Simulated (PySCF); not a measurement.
# C5H5NOS: results and run times by method

C5H5NOS (SMILES C#CC(=O)NC(C)=S) has 13 atoms, and is taken here as neutral and with spin multiplicity 1. An NMR calculation at the HSE06/def2-SVPD level (210 basis functions) finished in 54 s in PySCF, on 1 thread of an Intel Xeon Platinum 8488C (Sapphire Rapids). Every run below took under a minute.

Neighbour distances include: C–S 1.63 Å, C–O 1.21 Å, C–N 1.37 to 1.39 Å, C–C 1.20 to 1.48 Å. NMR calculations, computed with PySCF 2.14.0 (with in-house routines). Settings: density fitting. Each run used 1 thread of an Intel Xeon Platinum 8488C (Sapphire Rapids).

| Method | Basis | Mean C shielding (ppm) | Mean H shielding (ppm) | HOMO–LUMO gap (eV) | Wall time | Notes |
| --- | --- | --- | --- | --- | --- | --- |
| BLYP | cc-pVDZ (141 functions) | 86.0 | 27.50 | 2.37 | 18 s | continuum solvent, methanol; also field gradients and a triplet excitation |
| HSE06 | def2-SVPD (210 functions) | 85.7 | 27.40 | 3.42 | 54 s |  |
| PBE0 | pcSseg-1 (168 functions) | 71.7 | 27.44 | 4.24 | 20 s |  |

No ratio to BLYP/cc-pVDZ is drawn for HSE06/def2-SVPD or PBE0/pcSseg-1, since the runs differ in settings.

Each time is the wall time of a single run on a shared host, where other jobs can slow it. Results belong to these settings; their convergence is not shown here.
